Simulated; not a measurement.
Ge2SiH7Cl at 3 levels of theory: results, times and hardware

Ge2SiH7Cl (SMILES Cl[SiH]([GeH3])[GeH3]) has 11 atoms, and is taken here as neutral and with spin multiplicity 1. A run at the CCSD(T)/def2-SVP level (135 basis functions) finished in 59 s, on 2 threads of an Intel Xeon at 2.5 GHz (Skylake/Cascade Lake). Every run below took under a minute.

Neighbour distances: Ge–Si 2.39 Å, Si–Cl 2.10 Å, Ge–H 1.54 Å, Si–H 1.49 Å. Single points, computed with an electronic-structure code. Each one ran with 2 threads of an Intel Xeon at 2.5 GHz (Skylake/Cascade Lake).

Method   Basis                       Energy (hartree)  Correlation energy (hartree)  Wall time  Notes
MP2      def2-TZVPP (278 functions)  −4904.15367       −0.83978                      35 s       28 frozen orbitals
CCSD(T)  def2-SVP (135 functions)    −4903.29232       −0.77014                      59 s       28 frozen orbitals

No cost ratio is given, since the runs differ in settings.

Another geometry was used too. Neighbour distances: Ge–Si 2.34 Å, Si–Cl 2.02 Å, Ge–H 1.50 Å, Si–H 1.47 Å. Single point, run with an electronic-structure code. Settings: def2-SVP (135 functions); no search from other starts. r²SCAN-D4 took 11 s on 2 threads of an Intel Xeon at 2.5 GHz (Skylake/Cascade Lake). Result: energy −4907.11978 hartree, HOMO–LUMO gap 5.97 eV.

The CCSD(T)/def2-SVP run was launched with:
    dft run input.yaml --threads 2 --pin off --max-ram 5220MiB --events-out events.jsonl --progress --plain --runs-dir runs

Times are wall-clock times, each measured once on a shared host, where other jobs can slow it. The program was a development build of December 2026, and later builds may differ in speed. Unless noted, its times include a search for a lower state from other starts. Results belong to these settings; their convergence is not shown here.
